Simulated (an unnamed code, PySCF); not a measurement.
# C4H4N4 at 3 levels of theory: results, times and hardware

C4H4N4 (SMILES Cn1nncc1C#N) has 12 atoms, and is taken here as neutral and with spin multiplicity 1.

Neighbour distances: N–N 1.28 to 1.32 Å, C–N 1.15 to 1.43 Å, C–C 1.39 to 1.40 Å, C–H 1.07 to 1.09 Å. Single points, computed with the unnamed code. Each one ran with 4 threads of an Arm Neoverse V2.
- r²SCAN-D4 (def2-SVP, 132 functions; no search from other starts): 1.6 s; energy −373.29283 hartree
- HF (STO-3G, 44 functions): 0.16 s; energy −366.83924 hartree

No cost ratio is given, since the runs differ in settings.

Neighbour distances: N–N 1.28 to 1.32 Å, C–N 1.15 to 1.43 Å, C–C 1.39 to 1.40 Å, C–H 1.07 to 1.09 Å. NMR calculation with field gradients, computed with PySCF 2.14.0 (with in-house routines). Settings: pcSseg-1 (156 functions); density fitting; PBE0. Result: mean C shielding 83.3 ppm, mean H shielding 26.44 ppm, HOMO–LUMO gap 6.54 eV.

The r²SCAN-D4/def2-SVP run was launched with `dft run input.yaml --threads 4 --pin off --max-ram 7830MiB --events-out events.jsonl --progress --plain --runs-dir runs`.

Each time is the wall time of a single run on a shared host, where other jobs can slow it. The times of the unnamed code are those of a development build of December 2026. Unless noted, its times include a search for a lower state from other starts. The results hold for the settings shown, and need not be converged.
